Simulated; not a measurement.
# NbO2F2 at 9 levels of theory: results, times and hardware

NbO2F2 has 5 atoms, and is taken here with a charge of −1 and with spin multiplicity 1. A run at the CCSD(T)/def2-TZVPD level (200 basis functions) needed 2.6 min, on 4 threads of an Arm Neoverse V1, building on an earlier run.

Neighbour distances: Nb–F 1.96 Å, Nb–O 1.76 Å. Single points, run with an electronic-structure code. Settings: def2-TZVPD (200 functions); no search from other starts; core potential; started from an earlier run. Each run used 4 threads of an Arm Neoverse V1.

| Method | Energy (hartree) | Correlation energy (hartree) | HOMO–LUMO gap (eV) | Wall time | Notes |
| --- | --- | --- | --- | --- | --- |
| PBE-D4 | −407.33634 | – | 4.47 | 1.8 s |  |
| revPBE-D4 | −407.58951 | – | 4.41 | 1.8 s |  |
| r²SCAN-D4 | −407.51971 | – | 4.96 | 3.6 s |  |
| B3LYP-D4 | −407.65813 | – | 6.13 | 2.7 s |  |
| r²SCANh-D4 | −407.46890 | – | 5.85 | 3.9 s |  |
| ωB97X-V | −407.46160 | – | 10.19 | 7.0 s |  |
| PBE-QIDH | −407.14252 | – | – | 4.6 s | 4 frozen orbitals |
| RPA@PBE | −407.36800 | −2.04914 | – | 4.8 s | 4 frozen orbitals |
| CCSD(T) | −406.86450 | −1.44901 | – | 2.6 min | 4 frozen orbitals |

No ratio to PBE-D4 is drawn for the higher levels, because of a start from an earlier run.

The CCSD(T) run was launched with `dft run in.yaml --threads 4 --pin off --events-out ev --progress --plain --max-ram 3916MiB`.

Times are wall-clock times, each measured once on a host shared with other jobs, which makes it rough. The program was a development build of December 2026, and later builds may differ in speed. The results hold for the settings shown, and need not be converged.
